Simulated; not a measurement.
# The cost of calculations on V3Ga

The system is a crystal of composition V3Ga. A relaxation of cell and atoms at the r²SCAN level (4 atoms, 18×18×6 k mesh) needed 22 min, on 1 thread of a virtual AMD Turin (Zen 5).

Starting cell: 4 atoms, space group Cmmm, edges of 2.621, 2.621 and 8.418 Å, angles of 90°, 90° and 106°, 13.89 Å³ per atom. Relaxations of cell and atoms, computed with an electronic-structure code. Settings: an 18×18×6 k mesh.

| Method | Basis | Relaxed volume (Å³/atom) | Gap (eV) | Wall time | Hardware | Notes |
| --- | --- | --- | --- | --- | --- | --- |
| PBE | PAW, 420 eV | 13.84 | none | 3.7 min | 1 thread, Arm Neoverse V2 | no spin polarisation |
| r²SCAN | PAW, 500 eV | 13.57 | none | 22 min | 1 thread, virtual AMD Turin (Zen 5) | spin-polarised; also populations and fields on a grid |

No cost ratio is given, since the runs differ in hardware and settings.

The r²SCAN run was launched with `dft run input.yaml --threads 1 --pin off --max-ram 3072MiB --backend cpu --events-out ev --progress --plain --runs-dir out`.

Each time is the wall time of a single run on a host shared with other jobs, which makes it rough. The times of the program are those of a development build of December 2026. With spin, its times can include a search for a lower state. Some runs may not have reached the lowest state. The results hold for the settings shown, and need not be converged.
